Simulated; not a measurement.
# What PBE and PBE0 cost for C6H12HfO6

C6H12HfO6 has 25 atoms, and is taken here with a charge of −1 and with spin multiplicity 2. A run at the PBE0-D4/def2-TZVP level (484 basis functions) took 4.8 s, on one NVIDIA H100 GPU and 2 threads of an AMD EPYC 7R13 (Zen 3). Every run below took under five minutes.

Neighbour distances include: Hf–O 1.93 to 2.29 Å, Hf–C 2.59 to 2.60 Å, C–O 1.26 to 1.39 Å, C–C 1.49 Å. Single points, computed with an electronic-structure code. Settings: def2-TZVP (484 functions); unrestricted; no search from other starts; density fitting; core potential. Each one ran with one NVIDIA H100 GPU and 2 threads of an AMD EPYC 7R13 (Zen 3).
- PBE-D4 (started from an earlier run): 3.7 s; energy −735.05989 hartree
- PBE0-D4: 4.8 s; energy −735.02680 hartree
- r²SCANh-D4 (started from an earlier run): 6.5 s; energy −735.41172 hartree

No ratio to PBE-D4 is drawn for PBE0-D4 or r²SCANh-D4, because of different settings or a start from an earlier run. The highest filled level lies above zero in at least one run, where the extra charge is then held only by the finite basis.

The starting geometry is the same as above. Geometry optimisation, run with an electronic-structure code. Settings: def2-SVP (260 functions); unrestricted; no search from other starts; core potential. r²SCAN-D4 took 2.4 min on one NVIDIA H100 GPU and 2 threads of an AMD EPYC 7R13 (Zen 3). Result: energy −734.69416 hartree.

The highest filled level lies above zero in at least one run, where the extra charge is then held only by the finite basis.

The PBE0-D4/def2-TZVP run was launched with `dft run in.yaml --threads 2 --pin off --events-out ev --progress --plain --max-ram 22528MiB --backend cuda --devices 0, --max-vram 18GiB`.

Times are wall-clock times, each measured once on a shared host, where other jobs can slow it. Other jobs may have used the GPU too. The times of the program are those of a development build of December 2026. The results hold for the settings shown, and need not be converged.
